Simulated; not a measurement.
# In31P33: results and run times by method

The system is a supercell of composition In31P33 with a charge of +1 per cell. A run at the HSE06 level (64 atoms, 1×1×1 shifted k mesh) took 52 s, on one NVIDIA GB200 GPU and 8 threads of an Arm Neoverse V2. Every run below took under a minute.

Cell: 64 atoms, edges of 11.756 Å, angles of 90°, 25.39 Å³ per atom. Single point with forces, populations and analysis of states, computed with an electronic-structure code. Settings: plane waves to 420 eV with PAW; a 1×1×1 shifted k mesh; spin-polarised; symmetry off. HSE06 took 52 s on one NVIDIA GB200 GPU and 8 threads of an Arm Neoverse V2. Result: largest force 0.060 eV/Å.

At one k point in this cell, the results of HSE06 may be off.

Starting cell: 64 atoms, edges of 11.756 Å, angles of 90°, 25.39 Å³ per atom. Its atoms' positions may differ from those above. Relaxation of the atoms, run with an electronic-structure code. Further output: populations. Settings: plane waves to 420 eV with PAW; a 1×1×1 shifted k mesh; spin-polarised; symmetry off. PBEsol took 6.0 s on one NVIDIA GB200 GPU and 8 threads of an Arm Neoverse V2. Result: gap 0.19 eV, net moment 1.00 μB.

The HSE06 run was launched with `dft run in.yaml --threads 8 --pin off --max-ram 118750MiB --runs-dir r --events-out ev --progress --plain --backend cuda --devices 0, --max-vram 170GiB`.

Each time is the wall time of a single run on a shared host, where other jobs can slow it. Other jobs may have used the GPU too. The times of the program are those of a development build of December 2026. With spin, its times can include a search for a lower state. Gaps lie between the cell's highest filled and lowest empty level on the k mesh. The results hold for the settings shown, and need not be converged.
